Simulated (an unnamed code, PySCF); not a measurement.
# What LDA and CCSD(T) cost for C4H10O

C4H10O (SMILES CCCCO) has 15 atoms, and is taken here as neutral and with spin multiplicity 1. A run at the CCSD(T)/def2-TZVPP level (295 basis functions) finished in 16 min in the unnamed code, on 4 threads of an Arm Neoverse V1.

Neighbour distances: C–O 1.41 Å, C–C 1.52 Å, O–H 0.96 Å, C–H 1.09 to 1.10 Å. Single points, run with the unnamed code. Hardware for each run: 4 threads of an Arm Neoverse V1.

| Method | Basis | Energy (hartree) | Correlation energy (hartree) | HOMO–LUMO gap (eV) | Dipole (D) | Wall time | Notes |
| --- | --- | --- | --- | --- | --- | --- | --- |
| LDA | def2-TZVPP (295 functions) | −231.70490 | – | 6.30 | – | 1.5 s |  |
| revPBE-D4 | def2-TZVPP (295 functions) | −233.71359 | – | 6.34 | – | 2.6 s |  |
| B97M-V | def2-TZVPP (295 functions) | −233.73870 | – | 7.06 | – | 11 s |  |
| r²SCAN-D4 | def2-TZVPP (295 functions) | −233.62075 | – | 7.42 | 1.66 | 6.0 s | also forces |
| HF | 6-31G* (90 functions) | −232.14415 | – | – | 1.92 | 0.55 s | no search from other starts; also forces |
| BHLYP-D4 | def2-TZVPP (295 functions) | −233.62740 | – | 11.00 | – | 3.5 s |  |
| HSE06-D4 | def2-TZVPP (295 functions) | −233.47465 | – | 8.03 | – | 3.6 s |  |
| PBE0-D4 | def2-TZVPP (295 functions) | −233.48892 | – | 8.81 | – | 3.4 s |  |
| B2PLYP | def2-TZVPP (295 functions) | −233.55392 | – | – | – | 7.0 s | 5 frozen orbitals |
| MP2 | def2-TZVP (215 functions) | −233.16076 | −0.91929 | – | – | 2.7 s | 5 frozen orbitals; density fitting; also forces |
| RPA@PBE | def2-TZVPP (295 functions) | −233.76336 | −1.56552 | – | – | 7.0 s | 5 frozen orbitals |
| CCSD(T) | def2-TZVPP (295 functions) | −233.28046 | −1.03441 | – | – | 16 min | 5 frozen orbitals |

With matching settings and hardware, B2PLYP/def2-TZVPP took about 4.7 times as long as LDA/def2-TZVPP, RPA@PBE/def2-TZVPP about 4.7 times and CCSD(T)/def2-TZVPP about 620 times. No ratio to LDA/def2-TZVPP is drawn for r²SCAN-D4/def2-TZVPP or MP2/def2-TZVP, since the runs differ in settings.

Neighbour distances: C–O 1.41 Å, C–C 1.52 Å, O–H 0.96 Å, C–H 1.09 to 1.10 Å. NMR calculations, computed with PySCF 2.14.0 (with in-house routines). Settings: pcSseg-2 (320 functions); density fitting. Each one ran with 2 threads of an Intel Xeon at 2.7 GHz.

| Method | Mean C shielding (ppm) | Mean H shielding (ppm) | HOMO–LUMO gap (eV) |
| --- | --- | --- | --- |
| KT3 | 144.4 | 29.93 | 6.01 |
| B97-2 | 147.6 | 29.98 | 8.13 |

The CCSD(T)/def2-TZVPP run was launched with `dft run in.yaml --threads 4 --pin off --events-out ev --progress --plain --max-ram 10444MiB`.

Times are wall-clock times, each measured once on a host shared with other jobs, which makes it rough. The times of the unnamed code are those of a development build of December 2026. Unless noted, its times include a search for a lower state from other starts. Results belong to these settings; their convergence is not shown here.
